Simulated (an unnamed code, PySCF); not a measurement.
# Timings for GaH2OF3: PBE, CCSD(T) and more

GaH2OF3 has 7 atoms, and is taken here as neutral and with spin multiplicity 1. A run at the CCSD(T)/def2-TZVPP level (200 basis functions) finished in 9.5 s in the unnamed code, on one NVIDIA H100 GPU and 2 threads of an AMD EPYC 7R13 (Zen 3), building on an earlier run.

Neighbour distances: Ga–F 1.76 to 1.77 Å, Ga–O 2.08 Å, O–H 0.98 Å. Single points, computed with the unnamed code. Settings: no search from other starts.

| Method | Basis | Energy (hartree) | Correlation energy (hartree) | HOMO–LUMO gap (eV) | Wall time | Hardware | Notes |
| --- | --- | --- | --- | --- | --- | --- | --- |
| PBE-D4 | def2-TZVP (184 functions) | −2300.48900 | – | 6.47 | 1.8 s | 2 threads, AMD EPYC 7R13 (Zen 3) | started from an earlier run |
| revPBE-D4 | def2-TZVP (184 functions) | −2300.87688 | – | 6.52 | 1.6 s | 2 threads, AMD EPYC 7R13 (Zen 3) | started from an earlier run |
| B97M-V | def2-TZVP (184 functions) | −2300.63538 | – | 7.27 | 6.0 s | 2 threads, AMD EPYC 7R13 (Zen 3) | started from an earlier run |
| r²SCAN-D4 | def2-TZVP (184 functions) | −2300.97666 | – | 7.43 | 3.1 s | 2 threads, AMD EPYC 7R13 (Zen 3) | started from an earlier run |
| HF | 6-31G (67 functions) | −2297.35169 | – | 17.90 | 0.50 s | 2 threads, AMD EPYC 7R13 (Zen 3) |  |
| BHLYP-D4 | def2-TZVP (184 functions) | −2300.97407 | – | 12.43 | 2.7 s | 2 threads, AMD EPYC 7R13 (Zen 3) | started from an earlier run |
| HSE06-D4 | def2-TZVP (184 functions) | −2300.50755 | – | 8.78 | 2.8 s | 2 threads, AMD EPYC 7R13 (Zen 3) | started from an earlier run |
| r²SCANh-D4 | def2-TZVP (184 functions) | −2300.94350 | – | 8.56 | 4.0 s | 2 threads, AMD EPYC 7R13 (Zen 3) | started from an earlier run |
| B2PLYP | def2-TZVP (184 functions) | −2300.57782 | – | – | 4.9 s | 2 threads, AMD EPYC 7R13 (Zen 3) | 13 frozen orbitals; started from an earlier run |
| MP2 | def2-TZVP (184 functions) | −2299.15625 | −1.23027 | – | 2.9 s | 2 threads, AMD EPYC 7R13 (Zen 3) | 13 frozen orbitals; started from an earlier run |
| RPA@PBE | def2-TZVP (184 functions) | −2299.65982 | −1.82132 | – | 3.8 s | 2 threads, AMD EPYC 7R13 (Zen 3) | 13 frozen orbitals; started from an earlier run |
| CCSD(T) | def2-TZVPP (200 functions) | −2299.19692 | −1.26816 | – | 9.5 s | 1 × NVIDIA H100 + 2 threads, AMD EPYC 7R13 (Zen 3) | 13 frozen orbitals; started from an earlier run |

No ratio to PBE-D4/def2-TZVP is drawn for the higher levels, because of different hardware or settings or a start from an earlier run.

Another geometry was used too. Neighbour distances: Ga–F 1.74 to 1.75 Å, Ga–O 2.04 Å, O–H 0.97 Å. Single points, computed with PySCF 2.14.0. Settings: def2-TZVPP (200 functions); density fitting. Each one ran with 2 threads of an Intel Xeon Platinum 8488C (Sapphire Rapids).

| Method | Energy (hartree) | HOMO–LUMO gap (eV) | Dipole (D) | Notes |
| --- | --- | --- | --- | --- |
| PBE-D4 | −2300.49119 | 6.54 | 4.84 |  |
| r²SCAN-D4 | −2300.98107 | 7.57 | 4.93 |  |
| B3LYP-D4 | −2301.20159 | 8.87 | 4.93 |  |
| PBE-QIDH | −2300.02145 | – | – | 18 frozen orbitals |

The CCSD(T)/def2-TZVPP run was launched with `dft run in.yaml --threads 2 --pin off --events-out ev --progress --plain --max-ram 32768MiB --backend cuda --devices 0, --max-vram 18GiB`.

Each time is the wall time of a single run on a host shared with other jobs, which makes it rough. Other jobs may have used the GPU too. The unnamed code was a development build of December 2026, and later builds may differ in speed. The results hold for the settings shown, and need not be converged.
